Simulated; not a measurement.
# What PBE and CCSD(T) cost for CH5OS

CH5OS has 8 atoms, and is taken here with a charge of +1 and with spin multiplicity 1. A run at the CCSD(T)/def2-TZVPP level (174 basis functions) took 48 s, on 2 threads of an Arm Neoverse N1. Every run below took under a minute.

Neighbour distances include: C–S 1.94 Å, C–O 1.34 Å, S–H 1.35 Å, O–H 0.97 Å. Single points, computed with an electronic-structure code. Settings: def2-TZVPP (174 functions). Each run used 2 threads of an Arm Neoverse N1.

| Method | Energy (hartree) | Correlation energy (hartree) | HOMO–LUMO gap (eV) | Wall time | Notes |
| --- | --- | --- | --- | --- | --- |
| PBE-D4 | −513.98508 | – | – | 2.7 s |  |
| r²SCAN-D4 | −514.19743 | – | – | 6.0 s |  |
| B3LYP-D4 | −514.31364 | – | – | 3.5 s |  |
| PBE0-D4 | −514.02098 | – | 8.04 | 3.6 s |  |
| ωB97M-V | −514.20895 | – | – | 11 s |  |
| CCSD(T) | −513.59608 | −0.64969 | – | 48 s | 7 frozen orbitals |

On like hardware and at like settings, r²SCAN-D4 took about 2.2 times as long as PBE-D4, ωB97M-V about 4.1 times and CCSD(T) about 18 times.

The CCSD(T) run was launched with `dft run in.yaml --threads 2 --pin off --events-out ev --progress --plain --max-ram 4352MiB`.

Each time is the wall time of a single run on a host shared with other jobs, which makes it rough. The program was a development build of December 2026, and later builds may differ in speed. Unless noted, its times include a search for a lower state from other starts. The results hold for the settings shown, and need not be converged.
